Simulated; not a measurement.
# Timings for GePNH: PBE, CCSDT(Q) and more

GePNH has 4 atoms, and is taken here as neutral and with spin multiplicity 6, which need not be its ground state. A run at the CCSDT(Q)/cc-pVDZ level (64 basis functions) took 1.8 min, on 1 thread of an Arm Neoverse V2. Every run below took under five minutes.

Neighbour distances: Ge–P 2.34 Å, P–N 1.54 Å, N–H 1.01 Å. Single points, run with an electronic-structure code. Settings: unrestricted. Each one ran with 1 thread of an Arm Neoverse V2.

| Method | Basis | Energy (hartree) | Correlation energy (hartree) | Wall time | Notes |
| --- | --- | --- | --- | --- | --- |
| PBE | cc-pVDZ (64 functions) | −2472.90282 | – | 9.5 s |  |
| r²SCAN | cc-pVDZ (64 functions) | −2473.37751 | – | 14 s |  |
| HF | cc-pVDZ (64 functions) | −2470.93092 | – | 5.5 s |  |
| B3LYP | cc-pVDZ (64 functions) | −2473.49235 | – | 4.4 s |  |
| PBE0 | cc-pVDZ (64 functions) | −2472.98632 | – | 6.0 s |  |
| ωB97M-V | cc-pVDZ (64 functions) | −2473.27670 | – | 23 s |  |
| B2PLYP | cc-pVDZ (64 functions) | −2472.83029 | – | 7.5 s | 20 frozen orbitals |
| MP2 | def2-SVP (69 functions) | −2470.81612 | −0.27154 | 13 s | 20 frozen orbitals; also forces |
| RPA@PBE | cc-pVDZ (64 functions) | −2471.39084 | −0.50426 | 17 s | 20 frozen orbitals |
| CCSD(T) | cc-pVDZ (64 functions) | −2471.25477 | −0.32385 | 33 s | 20 frozen orbitals |
| CCSDT(Q) | cc-pVDZ (64 functions) | −2471.25763 | −0.32670 | 1.8 min | 20 frozen orbitals |

No ratio to PBE/cc-pVDZ is drawn for the higher levels, because of different settings or searches for a lower state. CCSDT(Q)/cc-pVDZ lies 2.86 millihartree below CCSD(T)/cc-pVDZ.

The CCSDT(Q)/cc-pVDZ run was launched with `dft run in.yaml --threads 1 --pin off --events-out ev --progress --plain --max-ram 2393MiB`.

Times are wall-clock times, each measured once on a host shared with other jobs, which makes it rough. The program was a development build of December 2026, and later builds may differ in speed. Unless noted, its times include a search for a lower state from other starts. The results hold for the settings shown, and need not be converged.
